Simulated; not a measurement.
C5H7N2O2 at 2 levels of theory: results, times and hardware

C5H7N2O2 (SMILES CC(=O)Oc1c[nH+]c[nH]1) has 16 atoms, and is taken here with a charge of +1 and with spin multiplicity 1. A run at the r²SCAN-D4/def2-SVP level (161 basis functions) finished in 1.6 s, on 4 threads of an Arm Neoverse V2. Every run below took under ten seconds.

Neighbour distances include: C–O 1.19 to 1.41 Å, C–N 1.32 to 1.37 Å, C–C 1.37 to 1.48 Å, N–H 1.01 Å. Single points, run with an electronic-structure code. Hardware for each run: 4 threads of an Arm Neoverse V2.

Method     Basis                     Energy (hartree)  Wall time  Notes
r²SCAN-D4  def2-SVP (161 functions)  −453.90061        1.6 s      no search from other starts
HF         STO-3G (52 functions)     −446.10594        0.20 s

No cost ratio is given, since the runs differ in settings.

The r²SCAN-D4/def2-SVP run was launched with:
    dft run input.yaml --threads 4 --pin off --max-ram 7830MiB --events-out events.jsonl --progress --plain --runs-dir runs

Times are wall-clock times, each measured once on a shared host, where other jobs can slow it. The times of the program are those of a development build of December 2026. Unless noted, its times include a search for a lower state from other starts. Results belong to these settings; their convergence is not shown here.
